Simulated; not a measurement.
# The cost of calculations on CH5NO

CH5NO has 8 atoms, and is taken here with a charge of +1 and with spin multiplicity 2. A run at the CCSD(T)/def2-QZVPP level (321 basis functions) took 22 s, on one NVIDIA H100 GPU and 2 threads of an AMD EPYC 7R13 (Zen 3). Every run below took under a minute.

Neighbour distances: N–O 1.42 Å, C–O 1.41 Å, N–H 1.02 Å, C–H 1.09 to 1.10 Å. Single points, run with an electronic-structure code. Settings: unrestricted.

| Method | Basis | Energy (hartree) | Correlation energy (hartree) | Wall time | Hardware | Notes |
| --- | --- | --- | --- | --- | --- | --- |
| PBE-D4 | def2-TZVPP (163 functions) | −170.53391 | – | 5.5 s | 2 threads, AMD EPYC 7R13 (Zen 3) |  |
| r²SCAN-D4 | def2-TZVPP (163 functions) | −170.63158 | – | 11 s | 2 threads, AMD EPYC 7R13 (Zen 3) |  |
| B3LYP-D4 | def2-TZVPP (163 functions) | −170.73021 | – | 12 s | 2 threads, AMD EPYC 7R13 (Zen 3) |  |
| PBE0-D4 | def2-TZVPP (163 functions) | −170.52893 | – | 13 s | 2 threads, AMD EPYC 7R13 (Zen 3) |  |
| ωB97M-V | def2-TZVPP (163 functions) | −170.64403 | – | 41 s | 2 threads, AMD EPYC 7R13 (Zen 3) |  |
| B2PLYP | def2-TZVPP (163 functions) | −170.58601 | – | 9.5 s | 2 threads, AMD EPYC 7R13 (Zen 3) | 3 frozen orbitals |
| CCSD(T) | def2-TZVPP (163 functions) | −170.38822 | −0.63467 | 9.0 s | 1 × NVIDIA H100 + 2 threads, AMD EPYC 7R13 (Zen 3) | 3 frozen orbitals |
| CCSD(T) | def2-QZVPP (321 functions) | −170.43466 | −0.67315 | 22 s | 1 × NVIDIA H100 + 2 threads, AMD EPYC 7R13 (Zen 3) | 3 frozen orbitals |

No ratio to PBE-D4/def2-TZVPP is drawn for the higher levels, because of different hardware or settings or searches for a lower state.

The CCSD(T)/def2-QZVPP run was launched with `dft run in.yaml --threads 2 --pin off --events-out ev --progress --plain --max-ram 32768MiB --backend cuda --devices 0, --max-vram 18GiB`.

Times are wall-clock times, each measured once on a shared host, where other jobs can slow it. Other jobs may have used the GPU too. The program was a development build of December 2026, and later builds may differ in speed. Unless noted, its times include a search for a lower state from other starts. Results belong to these settings; their convergence is not shown here.
